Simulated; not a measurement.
# BHOIF: results and run times by method

BHOIF has 5 atoms, and is taken here as neutral and with spin multiplicity 1. A run at the CCSD(T)/def2-TZVPP level (157 basis functions) needed 57 s, on 2 threads of an Arm Neoverse V1. Every run below took under a minute.

Neighbour distances: B–I 2.13 Å, B–F 1.32 Å, B–O 1.34 Å, O–H 0.96 Å. Single points, run with an electronic-structure code. Settings: def2-TZVPP (157 functions); core potential. Hardware for each run: 2 threads of an Arm Neoverse V1.

| Method | Energy (hartree) | Correlation energy (hartree) | HOMO–LUMO gap (eV) | Wall time | Notes |
| --- | --- | --- | --- | --- | --- |
| PBE-D4 | −498.23708 | – | – | 1.6 s |  |
| r²SCAN-D4 | −498.48377 | – | – | 3.0 s |  |
| B3LYP-D4 | −498.56411 | – | – | 2.1 s |  |
| PBE0-D4 | −498.26617 | – | 7.71 | 2.1 s |  |
| ωB97M-V | −498.39004 | – | – | 7.0 s |  |
| CCSD(T) | −497.54908 | −1.08150 | – | 57 s | 7 frozen orbitals |

At the same numerical settings on the same kind of machine, r²SCAN-D4 took about 1.9 times as long as PBE-D4, ωB97M-V about 4.4 times and CCSD(T) about 36 times.

The CCSD(T) run was launched with `dft run in.yaml --threads 2 --pin off --events-out ev --progress --plain --max-ram 4352MiB`.

Each time is the wall time of a single run on a shared host, where other jobs can slow it. The program was a development build of December 2026, and later builds may differ in speed. Unless noted, its times include a search for a lower state from other starts. The results hold for the settings shown, and need not be converged.
